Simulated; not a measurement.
# The cost of calculations on C2H10AlNOSi

C2H10AlNOSi (SMILES CO[C](N)([AlH2])[SiH3]) has 16 atoms, and is taken here as neutral and with spin multiplicity 1. A geometry optimisation at the r²SCAN-D4/6-31G* level (118 basis functions) needed 2.2 min, on 2 threads of an Arm Neoverse V1.

Neighbour distances at the start include: Si–C 1.88 Å, Al–C 2.02 Å, C–O 1.41 to 1.46 Å, C–N 1.57 Å. Geometry optimisations, computed with an electronic-structure code.
- PBE-D4 (def2-SVP, 142 functions): 56 s on 2 threads of an AMD EPYC 7B13 (Zen 3); energy −743.19900 hartree, dipole 1.71 D
- r²SCAN-D4 (6-31G*, 118 functions): 2.2 min on 2 threads of an Arm Neoverse V1; energy −743.84806 hartree, dipole 1.54 D

No cost ratio is given, since the runs differ in hardware and settings.

The r²SCAN-D4/6-31G* run was launched with `dft run input.yaml --threads 2 --pin off --max-ram 3072MiB --backend cpu --events-out ev --progress --plain --runs-dir out`.

Times are wall-clock times, each measured once on a host shared with other jobs, which makes it rough. The program was a development build of December 2026, and later builds may differ in speed. Unless noted, its times include a search for a lower state from other starts. The results hold for the settings shown, and need not be converged.
